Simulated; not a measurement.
GaSi2NH6O: results and run times by method

GaSi2NH6O has 11 atoms, and is taken here as neutral and with spin multiplicity 1. A run at the CCSD(T)/def2-TZVPP level (278 basis functions) finished in 5.2 min, on 4 threads of an Arm Neoverse V1.

Neighbour distances include: Ga–Si 2.40 to 2.79 Å, Ga–O 1.85 Å, Ga–N 1.80 Å, Si–Si 2.37 Å. Single points, run with an electronic-structure code. Each one ran with 4 threads of an Arm Neoverse V1.

Method      Basis                       Energy (hartree)  Correlation energy (hartree)  HOMO–LUMO gap (eV)  Dipole (D)  Wall time  Notes
BLYP-D4     def2-TZVPP (278 functions)  −2637.63592       –                             4.35                –           2.9 s
revPBE-D4   def2-TZVPP (278 functions)  −2637.30648       –                             4.38                –           2.9 s
B97M-V      def2-TZVPP (278 functions)  −2637.03778       –                             4.65                –           12 s
r²SCAN-D4   def2-TZVPP (278 functions)  −2637.46066       –                             4.73                2.21        6.5 s      also forces
HSE06-D4    def2-TZVPP (278 functions)  −2636.93236       –                             5.35                –           5.5 s
PBE0-D4     def2-TZVPP (278 functions)  −2636.95285       –                             6.11                –           4.9 s
r²SCAN0-D4  def2-TZVPP (278 functions)  −2637.40637       –                             6.32                –           8.0 s
B2PLYP      def2-TZVPP (278 functions)  −2636.88783       –                             –                   –           8.5 s      21 frozen orbitals
MP2         def2-QZVPP (523 functions)  −2635.36330       −1.21811                      –                   –           33 s       21 frozen orbitals
RPA@PBE     def2-TZVPP (278 functions)  −2635.49348       −1.50297                      –                   –           10 s       21 frozen orbitals
CCSD(T)     def2-TZVPP (278 functions)  −2635.07188       −0.99108                      –                   –           5.2 min    21 frozen orbitals

At the same numerical settings on the same kind of machine, B2PLYP/def2-TZVPP took about 2.9 times as long as BLYP-D4/def2-TZVPP, RPA@PBE/def2-TZVPP about 3.4 times and CCSD(T)/def2-TZVPP about 110 times. No ratio to BLYP-D4/def2-TZVPP is drawn for r²SCAN-D4/def2-TZVPP or MP2/def2-QZVPP, since the runs differ in settings.

The CCSD(T)/def2-TZVPP run was launched with:
    dft run in.yaml --threads 4 --pin off --events-out ev --progress --plain --max-ram 10444MiB

Times are wall-clock times, each measured once on a host shared with other jobs, which makes it rough. The times of the program are those of a development build of December 2026. Unless noted, its times include a search for a lower state from other starts. Results belong to these settings; their convergence is not shown here.
